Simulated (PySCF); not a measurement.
# The cost of calculations on C4H9GeP

C4H9GeP (SMILES C#CC[P](C)[GeH3]) has 15 atoms, and is taken here as neutral and with spin multiplicity 1. An NMR calculation at the PBE0/pcSseg-1 level (178 basis functions) took 16 s in PySCF, on 1 thread of an AMD EPYC 9R45 (Zen 5). Every run below took under a minute.

Neighbour distances include: Ge–P 2.33 Å, C–P 1.85 to 1.89 Å, C–C 1.21 to 1.45 Å, Ge–H 1.54 Å. NMR calculations, run with PySCF 2.14.0 (with in-house routines). Settings: pcSseg-1 (178 functions); density fitting. Each one ran with 1 thread of an AMD EPYC 9R45 (Zen 5).
- CAM-B3LYP: 20 s; mean C shielding 136.2 ppm, mean H shielding 28.92 ppm, HOMO–LUMO gap 9.26 eV
- PBE0 (continuum solvent, chloroform; also field gradients): 16 s; mean C shielding 138.4 ppm, mean H shielding 28.69 ppm, HOMO–LUMO gap 7.03 eV

No cost ratio is given, since the runs differ in settings.

Times are wall-clock times, each measured once on a host shared with other jobs, which makes it rough. Results belong to these settings; their convergence is not shown here.
